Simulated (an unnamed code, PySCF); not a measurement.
# How long does CCSD(T) take for C4H2F2N2?

C4H2F2N2 (SMILES Fc1nccnc1F) has 10 atoms, and is taken here as neutral and with spin multiplicity 1. A run at the CCSD(T)/def2-SVP level (122 basis functions) finished in 43 s in the unnamed code, on 2 threads of an Intel Xeon at 2.7 GHz.

Neighbour distances: C–F 1.33 Å, C–N 1.30 to 1.34 Å, C–C 1.39 to 1.41 Å, C–H 1.09 Å. Single points, run with the unnamed code. Hardware for each run: 2 threads of an Intel Xeon at 2.7 GHz.

| Method | Basis | Energy (hartree) | Correlation energy (hartree) | Wall time | Notes |
| --- | --- | --- | --- | --- | --- |
| MP2 | def2-TZVPP (276 functions) | −462.06835 | −1.49483 | 24 s | 8 frozen orbitals |
| CCSD(T) | def2-SVP (122 functions) | −461.27792 | −1.25323 | 43 s | 8 frozen orbitals |

No cost ratio is given, since the runs differ in settings.

Another geometry was used too. Neighbour distances: C–F 1.33 Å, C–N 1.31 to 1.33 Å, C–C 1.38 to 1.40 Å, C–H 1.08 Å. TDDFT calculation with polarisability and fields on a grid, run with PySCF 2.14.0 (with in-house routines). Settings: def2-SVPD (182 functions); density fitting; PBE0 (6 singlets and 2 triplets). Result: lowest singlet excitation 4.77 eV, HOMO–LUMO gap 6.15 eV.

Neighbour distances: C–F 1.33 Å, C–N 1.31 to 1.33 Å, C–C 1.38 to 1.40 Å, C–H 1.08 Å. Single point, computed with the unnamed code. Settings: def2-SVP (122 functions); no search from other starts. r²SCAN-D4 took 2.3 s on 2 threads of an Intel Xeon at 2.7 GHz. Result: energy −462.22493 hartree.

The CCSD(T)/def2-SVP run was launched with `dft run input.yaml --threads 2 --pin off --max-ram 4350MiB --events-out events.jsonl --progress --plain --runs-dir runs`.

Times are wall-clock times, each measured once on a shared host, where other jobs can slow it. The times of the unnamed code are those of a development build of December 2026. Unless noted, its times include a search for a lower state from other starts. Results belong to these settings; their convergence is not shown here.
